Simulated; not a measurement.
# What PBE and B3LYP cost for B2HO

B2HO has 4 atoms, and is taken here as neutral and with spin multiplicity 2. A run at the B3LYP-D4/def2-TZVPP level (107 basis functions) took 6.0 s, on 2 threads of an Arm Neoverse V2. Every run below took under a minute.

Neighbour distances: B–O 1.31 Å, B–B 1.60 Å, O–H 0.96 Å. Single points, run with an electronic-structure code. Settings: def2-TZVPP (107 functions); unrestricted. Each one ran with 2 threads of an Arm Neoverse V2.

| Method | Energy (hartree) | Wall time |
| --- | --- | --- |
| PBE-D4 | −125.25478 | 7.0 s |
| r²SCAN-D4 | −125.35012 | 16 s |
| B3LYP-D4 | −125.42488 | 6.0 s |
| PBE0-D4 | −125.26226 | 6.5 s |
| ωB97M-V | −125.36231 | 16 s |

No ratio to PBE-D4 is drawn for the higher levels, because of searches for a lower state. ⟨S²⟩ of the unrestricted determinant reaches 1.63, against 0.75 for a pure spin state.

The B3LYP-D4 run was launched with `dft run in.yaml --threads 2 --pin off --events-out ev --progress --plain --max-ram 4352MiB`.

Times are wall-clock times, each measured once on a shared host, where other jobs can slow it. The program was a development build of December 2026, and later builds may differ in speed. Unless noted, its times include a search for a lower state from other starts. Results belong to these settings; their convergence is not shown here.
